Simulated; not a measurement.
# Timings for NiCu2: PBE, PBE0 and more

NiCu2 has 3 atoms, and is taken here with a charge of −1 and with spin multiplicity 2. A run at the PBE0-D4/def2-TZVPD level (144 basis functions) took 23 s, on 4 threads of an Arm Neoverse V1, building on an earlier run. Every run below took under a minute.

Neighbour distances: Cu–Cu 2.41 Å, Ni–Cu 2.30 Å. Single points, run with an electronic-structure code. Settings: def2-TZVPD (144 functions); unrestricted; no search from other starts; started from an earlier run. Hardware for each run: 4 threads of an Arm Neoverse V1.

| Method | Energy (hartree) | Wall time |
| --- | --- | --- |
| PBE-D4 | −4788.71463 | 9.0 s |
| r²SCAN-D4 | −4789.37464 | 19 s |
| PBE0-D4 | −4788.67464 | 23 s |

No ratio to PBE-D4 is drawn for r²SCAN-D4 or PBE0-D4, because of a start from an earlier run. The highest filled level lies above zero in at least one run, where the extra charge is then held only by the finite basis. ⟨S²⟩ of the unrestricted determinant reaches 1.79, against 0.75 for a pure spin state.

The PBE0-D4 run was launched with `dft run in.yaml --threads 4 --pin off --events-out ev --progress --plain --max-ram 3916MiB`.

Times are wall-clock times, each measured once on a shared host, where other jobs can slow it. The program was a development build of December 2026, and later builds may differ in speed. The results hold for the settings shown, and need not be converged.
